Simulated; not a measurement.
# B3H2 at 11 levels of theory: results, times and hardware

B3H2 has 5 atoms, and is taken here as neutral and with spin multiplicity 2. A run at the CCSD(T)/def2-TZVPP level (121 basis functions) took 10 s, on 4 threads of an Arm Neoverse N1, building on an earlier run. Every run below took under a minute.

Neighbour distances: B–B 1.53 to 1.94 Å, B–H 1.18 Å. Single points, computed with an electronic-structure code. Settings: unrestricted; no search from other starts. Each run used 4 threads of an Arm Neoverse N1.

| Method | Basis | Energy (hartree) | Correlation energy (hartree) | Dipole (D) | Wall time | Notes |
| --- | --- | --- | --- | --- | --- | --- |
| BLYP-D4 | def2-TZVP (105 functions) | −75.56391 | – | – | 1.4 s | started from an earlier run |
| PBE-D4 | def2-TZVP (105 functions) | −75.46633 | – | – | 1.2 s | started from an earlier run |
| r²SCAN-D4 | def2-TZVP (105 functions) | −75.54097 | – | 1.36 | 2.9 s | started from an earlier run; also forces |
| HF | 6-31G (31 functions) | −75.00830 | – | – | 0.20 s |  |
| BHLYP-D4 | def2-TZVP (105 functions) | −75.55681 | – | – | 2.4 s | started from an earlier run |
| HSE06-D4 | def2-TZVP (105 functions) | −75.47675 | – | – | 1.4 s | started from an earlier run |
| LC-ωPBE | def2-TZVP (105 functions) | −75.50884 | – | – | 2.6 s | started from an earlier run |
| PBE-QIDH | def2-TZVP (105 functions) | −75.45689 | – | – | 2.6 s | 3 frozen orbitals; started from an earlier run |
| MP2 | def2-TZVP (105 functions) | −75.31491 | −0.24576 | – | 0.65 s | 3 frozen orbitals; started from an earlier run |
| RPA@PBE | def2-TZVP (105 functions) | −75.54227 | −0.49701 | – | 1.5 s | 3 frozen orbitals; started from an earlier run |
| CCSD(T) | def2-TZVPP (121 functions) | −75.37928 | −0.30982 | – | 10 s | 3 frozen orbitals; started from an earlier run |

No ratio to PBE-D4/def2-TZVP is drawn for the higher levels, because of different settings or a start from an earlier run. ⟨S²⟩ of the unrestricted determinant reaches 1.13, against 0.75 for a pure spin state. The T1 diagnostic reaches 0.065, so coupled cluster is less dependable here than usual.

The CCSD(T)/def2-TZVPP run was launched with `dft run in.yaml --threads 4 --pin off --events-out ev --progress --plain --max-ram 3916MiB`.

Each time is the wall time of a single run on a host shared with other jobs, which makes it rough. The program was a development build of December 2026, and later builds may differ in speed. The results hold for the settings shown, and need not be converged.
